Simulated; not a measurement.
# Ag2H2S2: results and run times by method

Ag2H2S2 has 6 atoms, and is taken here as neutral and with spin multiplicity 1. A run at the CCSD(T)/def2-TZVP level (166 basis functions) finished in 84 s, on 4 threads of an Arm Neoverse V2, building on an earlier run.

Neighbour distances: Ag–Ag 2.75 Å, Ag–S 2.55 Å, S–H 1.36 Å. Single points, computed with an electronic-structure code. Settings: def2-TZVP (166 functions); no search from other starts; core potential; started from an earlier run. Each one ran with 4 threads of an Arm Neoverse V2.

| Method | Energy (hartree) | Correlation energy (hartree) | HOMO–LUMO gap (eV) | Wall time | Notes |
| --- | --- | --- | --- | --- | --- |
| BLYP-D4 | −1091.63318 | – | 2.28 | 1.8 s |  |
| PBE-D4 | −1091.38228 | – | 2.42 | 1.6 s |  |
| B97M-V | −1091.46911 | – | 2.65 | 7.5 s |  |
| r²SCAN-D4 | −1091.73976 | – | 2.79 | 4.0 s | also forces |
| HF | −1088.57420 | – | 9.23 | 1.2 s |  |
| BHLYP-D4 | −1091.49882 | – | 5.93 | 2.4 s |  |
| LC-ωPBE | −1091.50236 | – | 8.71 | 1.9 s |  |
| PBE0-D4 | −1091.40813 | – | 4.30 | 2.0 s |  |
| PBE-QIDH | −1090.97580 | – | – | 3.7 s | 10 frozen orbitals |
| RPA@PBE | −1090.35423 | −1.86313 | – | 3.7 s | 10 frozen orbitals |
| CCSD(T) | −1089.91230 | −1.33809 | – | 84 s | 10 frozen orbitals |

No ratio to PBE-D4 is drawn for the higher levels, because of different settings or a start from an earlier run.

The CCSD(T) run was launched with `dft run in.yaml --threads 4 --pin off --events-out ev --progress --plain --max-ram 3916MiB`.

Times are wall-clock times, each measured once on a shared host, where other jobs can slow it. The program was a development build of December 2026, and later builds may differ in speed. Results belong to these settings; their convergence is not shown here.
